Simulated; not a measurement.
# Ti4Ru at 2 levels of theory: results, times and hardware

The system is a crystal of composition Ti4Ru. A run at the r²SCAN level (5 atoms, 12×12×12 k mesh) finished in 2.5 min, on 1 thread of an Intel Xeon at 2.5 GHz (Skylake/Cascade Lake). Every run below took under ten minutes.

Cell: 5 atoms, space group I4/m, edges of 5.341 Å, angles of 94.8°, 94.8° and 146.4°, 16.15 Å³ per atom. Single points with forces and stress, computed with an electronic-structure code. Settings: a 12×12×12 k mesh; no spin polarisation. Hardware for each run: 1 thread of an Intel Xeon at 2.5 GHz (Skylake/Cascade Lake).

| Method | Basis | Gap (eV) | Pressure (GPa) | Largest force (eV/Å) | Wall time | Notes |
| --- | --- | --- | --- | --- | --- | --- |
| PBE | PAW, 420 eV | none | 0.0 | 0.002 | 5.2 min | also bands on a path, DOS, Bader charges and populations |
| r²SCAN | PAW, 500 eV | none | −1.5 | 0.177 | 2.5 min |  |

No cost ratio is given, since the runs differ in settings.

The r²SCAN run was launched with `dft run input.yaml --threads 1 --pin off --max-ram 2560MiB --backend cpu --events-out ev --progress --plain --runs-dir out`.

Each time is the wall time of a single run on a shared host, where other jobs can slow it. The program was a development build of December 2026, and later builds may differ in speed. Results belong to these settings; their convergence is not shown here.
